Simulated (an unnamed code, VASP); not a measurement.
The cost of calculations on Hf2PbN4

The system is a crystal of composition Hf2PbN4. A relaxation of cell and atoms at the r²SCAN+rVV10 level (7 atoms, 6×6×6 k mesh) finished in 2.0 h in VASP, with 1 MPI rank on an AMD EPYC (Zen 5).

Starting cell: 7 atoms, space group I-42m, edges of 6.115 Å, angles of 132.5°, 132.5° and 69.5°, 17.43 Å³ per atom. Relaxation of cell and atoms, computed with VASP 6.6.1. Settings: plane waves to 660 eV with PAW (Hf_pv, N, Pb_d); a 6×6×6 k mesh; no spin polarisation. r²SCAN+rVV10 took 2.0 h with 1 MPI rank on an AMD EPYC (Zen 5). Result: relaxed volume 17.39 Å³/atom, gap 1.49 eV.

The time of r²SCAN+rVV10 includes a first relaxation with PBE, which took 19 min.

Starting cell: 7 atoms, space group P1, edges of 6.075, 6.066 and 6.115 Å, angles of 131.9°, 131.8° and 70.7°, 17.48 Å³ per atom. Relaxation of cell and atoms, computed with the unnamed code. Settings: plane waves to 420 eV with PAW; a 6×6×6 k mesh; no spin polarisation; PBEsol. Result: relaxed volume 17.42 Å³/atom, gap 1.14 eV.

Each step of the r²SCAN+rVV10 run was launched with:
    mpirun -np 1 vasp_std > vasp.out

Times are wall-clock times, each measured once on a host shared with other jobs, which makes it rough. The unnamed code was a development build of December 2026. Gaps are read on the k mesh, which can miss the band edges. Results belong to these settings; their convergence is not shown here.
